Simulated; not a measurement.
# CH4GaO2 at 2 levels of theory: results, times and hardware

CH4GaO2 has 8 atoms, and is taken here with a charge of +1 and with spin multiplicity 1. A run at the CCSD(T)/def2-TZVP level (165 basis functions) needed 50 s, on 2 threads of an Arm Neoverse V2. Every run below took under a minute.

Neighbour distances: Ga–O 2.18 Å, C–O 1.21 Å, O–H 0.97 Å, C–H 1.11 Å. No bond of normal length joins CH2O and GaH2O, which come within 2.36 Å. Single points, run with an electronic-structure code. Each one ran with 2 threads of an Arm Neoverse V2.

| Method | Basis | Energy (hartree) | Correlation energy (hartree) | HOMO–LUMO gap (eV) | Wall time | Notes |
| --- | --- | --- | --- | --- | --- | --- |
| PBE0 | def2-TZVPD (207 functions) | −2115.20603 | – | 5.84 | 6.0 s | also forces |
| CCSD(T) | def2-TZVP (165 functions) | −2113.92899 | −0.86982 | – | 50 s | 12 frozen orbitals |

No cost ratio is given, since the runs differ in settings.

The CCSD(T)/def2-TZVP run was launched with `dft run input.yaml --threads 2 --pin off --max-ram 4350MiB --events-out events.jsonl --progress --plain --runs-dir runs`.

Times are wall-clock times, each measured once on a host shared with other jobs, which makes it rough. The program was a development build of December 2026, and later builds may differ in speed. Unless noted, its times include a search for a lower state from other starts. Results belong to these settings; their convergence is not shown here.
